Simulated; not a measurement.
# How long does r²SCAN take for Sn2SiH2Cl?

Sn2SiH2Cl (SMILES Cl[Si]1=[Sn-][Sn-2]1.[H+].[H+]) has 6 atoms, and is taken here with a charge of −1 and with spin multiplicity 1. A run at the r²SCAN-D4/def2-SVPD level (131 basis functions) finished in 1.9 s, on 2 threads of an Intel Xeon 6975P-C (Granite Rapids). Every run below took under ten seconds.

Neighbour distances: Sn–Sn 3.04 Å, Sn–Si 2.35 to 2.80 Å, Si–Cl 1.94 Å. No bond of normal length joins Sn2SiCl, H and H, which come within 2.26 Å. Single points, computed with an electronic-structure code. Hardware for each run: 2 threads of an Intel Xeon 6975P-C (Granite Rapids).
- r²SCAN-D4 (def2-SVPD, 131 functions; no search from other starts; core potential): 1.9 s; energy −1179.39518 hartree, HOMO–LUMO gap 2.00 eV
- HF (STO-3G, 74 functions): 1.4 s; energy −12667.60365 hartree

No ratio is drawn from the two times, since the runs differ in settings.

The r²SCAN-D4/def2-SVPD run was launched with `dft run input.yaml --threads 2 --pin off --max-ram 4350MiB --events-out events.jsonl --progress --plain --runs-dir runs`.

Times are wall-clock times, each measured once on a host shared with other jobs, which makes it rough. The times of the program are those of a development build of December 2026. Unless noted, its times include a search for a lower state from other starts. Results belong to these settings; their convergence is not shown here.
